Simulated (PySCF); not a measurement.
# C7H13B at 2 levels of theory: results, times and hardware

C7H13B (SMILES C=C(C)C1BCCC1) has 21 atoms, and is taken here as neutral and with spin multiplicity 1. An NMR calculation at the PBE0/pcSseg-1 level (201 basis functions) needed 61 s in PySCF, on 1 thread of an Arm Neoverse N1.

Neighbour distances: C–C 1.34 to 1.54 Å, B–C 1.56 to 1.58 Å, C–H 1.09 to 1.12 Å, B–H 1.21 Å. NMR calculations, computed with PySCF 2.14.0 (with in-house routines). Settings: pcSseg-1 (201 functions); density fitting. Hardware for each run: 1 thread of an Arm Neoverse N1.
- KT2: 82 s; mean C shielding 119.1 ppm, mean H shielding 28.55 ppm, HOMO–LUMO gap 3.82 eV
- PBE0 (continuum solvent, cyclohexane): 61 s; mean C shielding 118.6 ppm, mean H shielding 28.64 ppm, HOMO–LUMO gap 6.05 eV

No ratio is drawn from the two times, since the runs differ in settings.

Each time is the wall time of a single run on a host shared with other jobs, which makes it rough. The results hold for the settings shown, and need not be converged.
